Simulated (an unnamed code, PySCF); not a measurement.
C6H3ClO at 4 levels of theory: results, times and hardware

C6H3ClO (SMILES C#Cc1ccoc1Cl) has 11 atoms, and is taken here as neutral and with spin multiplicity 1. A run at the CCSD(T)/def2-SVP level (131 basis functions) needed 18 s in the unnamed code, on 4 threads of an Arm Neoverse V1.

Neighbour distances: C–Cl 1.70 Å, C–O 1.35 to 1.37 Å, C–C 1.23 to 1.45 Å, C–H 1.08 to 1.09 Å. Single points, run with the unnamed code. Each one ran with 4 threads of an Arm Neoverse V1.

Method   Basis                       Energy (hartree)  Correlation energy (hartree)  Wall time  Notes
MP2      def2-TZVPP (301 functions)  −764.67737        −1.34545                      7.2 s      12 frozen orbitals
CCSD(T)  def2-SVP (131 functions)    −763.99467        −1.16599                      18 s       12 frozen orbitals

No cost ratio is given, since the runs differ in settings.

Another geometry was used too. Neighbour distances: C–Cl 1.70 Å, C–O 1.34 to 1.35 Å, C–C 1.20 to 1.43 Å, C–H 1.05 to 1.07 Å. NMR calculation with field gradients, computed with PySCF 2.14.0 (with in-house routines). Settings: pcSseg-1 (158 functions); density fitting; PBE0. Result: mean C shielding 69.5 ppm, mean H shielding 26.03 ppm, HOMO–LUMO gap 6.00 eV.

Neighbour distances: C–Cl 1.70 Å, C–O 1.34 to 1.35 Å, C–C 1.20 to 1.43 Å, C–H 1.05 to 1.07 Å. Single point, run with the unnamed code. Settings: def2-SVP (131 functions); no search from other starts. r²SCAN-D4 took 1.6 s on 4 threads of an Arm Neoverse V1. Result: energy −765.19610 hartree.

The CCSD(T)/def2-SVP run was launched with:
    dft run input.yaml --threads 4 --pin off --max-ram 7830MiB --events-out events.jsonl --progress --plain --runs-dir runs

Times are wall-clock times, each measured once on a host shared with other jobs, which makes it rough. The times of the unnamed code are those of a development build of December 2026. Unless noted, its times include a search for a lower state from other starts. Results belong to these settings; their convergence is not shown here.
